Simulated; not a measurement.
# AlBH4O2 at 6 levels of theory: results, times and hardware

AlBH4O2 has 8 atoms, and is taken here as neutral and with spin multiplicity 1. A run at the CCSD(T)/def2-TZVPP level (191 basis functions) finished in 29 s, on 2 threads of an Intel Xeon Platinum 8488C (Sapphire Rapids). Every run below took under a minute.

Neighbour distances: Al–O 1.97 Å, B–O 1.21 to 1.30 Å, Al–H 1.60 Å, O–H 0.96 Å. Single points, computed with an electronic-structure code. Settings: def2-TZVPP (191 functions). Each one ran with 2 threads of an Intel Xeon Platinum 8488C (Sapphire Rapids).
- PBE-D4: 1.4 s; energy −419.95311 hartree
- r²SCAN-D4: 2.5 s; energy −420.17725 hartree
- B3LYP-D4: 1.8 s; energy −420.33973 hartree
- PBE0-D4: 2.3 s; energy −419.98140 hartree, HOMO–LUMO gap 5.58 eV
- ωB97M-V: 5.5 s; energy −420.22002 hartree
- CCSD(T) (8 frozen orbitals): 29 s; energy −419.53517 hartree, correlation energy −0.69854 hartree

On like hardware and at like settings, r²SCAN-D4 took about 1.9 times as long as PBE-D4, ωB97M-V about 4.1 times and CCSD(T) about 21 times.

The CCSD(T) run was launched with `dft run in.yaml --threads 2 --pin off --events-out ev --progress --plain --max-ram 4352MiB`.

Each time is the wall time of a single run on a host shared with other jobs, which makes it rough. The times of the program are those of a development build of December 2026. Unless noted, its times include a search for a lower state from other starts. Results belong to these settings; their convergence is not shown here.
